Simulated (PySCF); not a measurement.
# Timings for CH10ClNP2Si3: PBE0 and B3LYP

CH10ClNP2Si3 (SMILES N[Si]1(C[SiH3])P[SiH](Cl)P1) has 18 atoms, and is taken here as neutral and with spin multiplicity 1. A TDDFT calculation at the B3LYP/def2-SVPD level (267 basis functions) took 2.0 min in PySCF, on 1 thread of an Arm Neoverse N1. Every run below took under five minutes.

Neighbour distances include: Si–Cl 2.07 Å, Si–P 2.26 to 2.31 Å, Si–N 1.72 Å, Si–C 1.87 to 1.88 Å. TDDFT calculation with polarisability, computed with PySCF 2.14.0 (with in-house routines). Settings: def2-SVPD (267 functions); density fitting; continuum solvent, chloroform. B3LYP (6 singlets) took 2.0 min on 1 thread of an Arm Neoverse N1. Result: lowest singlet excitation 4.65 eV, HOMO–LUMO gap 5.61 eV.

The geometry is the same as above. NMR calculation, run with PySCF 2.14.0 (with in-house routines). Settings: pcSseg-1 (228 functions); density fitting; continuum solvent, chloroform. PBE0 took 91 s on 1 thread of an Arm Neoverse N1. Result: mean C shielding 183.7 ppm, mean H shielding 28.59 ppm, HOMO–LUMO gap 6.09 eV.

Times are wall-clock times, each measured once on a shared host, where other jobs can slow it. Results belong to these settings; their convergence is not shown here.
